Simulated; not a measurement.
# CH3AlOSi at 2 levels of theory: results, times and hardware

CH3AlOSi has 7 atoms, and is taken here as neutral and with spin multiplicity 1. A run at the r²SCAN-D4/def2-SVP level (79 basis functions) took 1.4 s, on 2 threads of an Arm Neoverse V1. Every run below took under ten seconds.

Neighbour distances include: Al–Si 2.65 Å, Al–O 1.70 Å, Si–C 1.78 Å, C–O 1.39 Å. Single points, run with an electronic-structure code. Each one ran with 2 threads of an Arm Neoverse V1.
- r²SCAN-D4 (def2-SVP, 79 functions; no search from other starts): 1.4 s; energy −646.57958 hartree
- HF (STO-3G, 31 functions): 0.16 s; energy −637.47038 hartree

No cost ratio is given, since the runs differ in settings.

The r²SCAN-D4/def2-SVP run was launched with `dft run input.yaml --threads 2 --pin off --max-ram 4350MiB --events-out events.jsonl --progress --plain --runs-dir runs`.

Times are wall-clock times, each measured once on a shared host, where other jobs can slow it. The program was a development build of December 2026, and later builds may differ in speed. Unless noted, its times include a search for a lower state from other starts. Results belong to these settings; their convergence is not shown here.
